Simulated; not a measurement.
# How long does HSE06 take for Ga48GeN47?

The system is a supercell of composition Ga48GeN47 with a charge of −1 per cell. A run at the HSE06 level (96 atoms, 1×1×1 shifted k mesh) finished in 29 s, on one NVIDIA H100 GPU and 4 threads of an AMD EPYC 7R13 (Zen 3), building on an earlier run. Every run below took under a minute.

Cell: 96 atoms, edges of 11.150, 11.150 and 10.487 Å, angles of 90°, 90° and 120°, 11.76 Å³ per atom. Single points with forces, run with an electronic-structure code. Settings: a 1×1×1 shifted k mesh; no spin polarisation. Each run used one NVIDIA H100 GPU and 4 threads of an AMD EPYC 7R13 (Zen 3).
- PBE (plane waves to 420 eV with PAW (an earlier set); started from an earlier run): 2.3 s; gap 2.09 eV, largest force 0.020 eV/Å
- r²SCAN (plane waves to 500 eV with PAW (an earlier set)): 3.2 s; gap 2.44 eV, largest force 0.111 eV/Å
- HSE06 (plane waves to 420 eV with PAW (an earlier set); started from an earlier run; also populations and analysis of states): 29 s; gap 3.09 eV, largest force 0.071 eV/Å

No ratio to PBE is drawn for r²SCAN or HSE06, since the runs differ in settings. The gap is 1.00 eV wider with HSE06 than with PBE.

Times are wall-clock times, each measured once on a host shared with other jobs, which makes it rough. Other jobs may have used the GPU too. The times of the program are those of a development build of December 2026. Gaps lie between the cell's highest filled and lowest empty level on the k mesh. The results hold for the settings shown, and need not be converged.
